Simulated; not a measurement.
# Timings for Si3O6: PBE, PBE0 and more

Si3O6 has 9 atoms, and is taken here as neutral and with spin multiplicity 3, which need not be its ground state. A run at the PBE0-D4/def2-TZVP level (297 basis functions) needed 36 s, on 4 threads of an Intel Xeon 6975P-C (Granite Rapids). Every run below took under a minute.

Neighbour distances: Si–Si 2.38 Å, Si–O 1.51 to 1.68 Å. Single points, computed with an electronic-structure code. Settings: def2-TZVP (297 functions); unrestricted; no search from other starts. Each run used 4 threads of an Intel Xeon 6975P-C (Granite Rapids).
- PBE-D4 (started from an earlier run): 9.5 s; energy −1319.36602 hartree
- r²SCAN-D4 (started from an earlier run): 23 s; energy −1319.96542 hartree
- PBE0-D4: 36 s; energy −1319.40237 hartree

No ratio to PBE-D4 is drawn for r²SCAN-D4 or PBE0-D4, because of different settings or a start from an earlier run.

The PBE0-D4 run was launched with `dft run in.yaml --threads 4 --pin off --events-out ev --progress --plain --max-ram 4787MiB`.

Times are wall-clock times, each measured once on a host shared with other jobs, which makes it rough. The times of the program are those of a development build of December 2026. The results hold for the settings shown, and need not be converged.
